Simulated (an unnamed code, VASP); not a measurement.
# Sn4TeSe3: PBEsol and r²SCAN

The system is a periodic cell of composition Sn4TeSe3. A relaxation of cell and atoms at the r²SCAN+rVV10 level (8 atoms, 6×4×4 k mesh) finished in 4.5 min in the unnamed code, on 4 threads of an Arm Neoverse V2.

Starting cell: 8 atoms, edges of 4.267, 7.388 and 7.388 Å, angles of 109.5°, 90° and 90°, 27.45 Å³ per atom. Relaxation of cell and atoms, run with the unnamed code. Further output: fields on a grid. Settings: plane waves to 500 eV with PAW; a 6×4×4 k mesh; no spin polarisation. r²SCAN+rVV10 took 4.5 min on 4 threads of an Arm Neoverse V2. Result: relaxed volume 28.26 Å³/atom, gap 0.08 eV.

The cell is the same as at the start above. Single point with forces and stress, run with VASP 6.6.1. Settings: plane waves to 500 eV with PAW (Se, Sn_d, Te); a 6×4×4 k mesh; no spin polarisation; PBEsol. Result: gap 0.30 eV, pressure 0.0 GPa.

The r²SCAN+rVV10 run was launched with `dft run input.yaml --threads 4 --pin off --max-ram 4608MiB --backend cpu --events-out ev --progress --plain --runs-dir out`.

Each time is the wall time of a single run on a host shared with other jobs, which makes it rough. The times of the unnamed code are those of a development build of December 2026. Gaps are read on the k mesh, which can miss the band edges. Results belong to these settings; their convergence is not shown here.
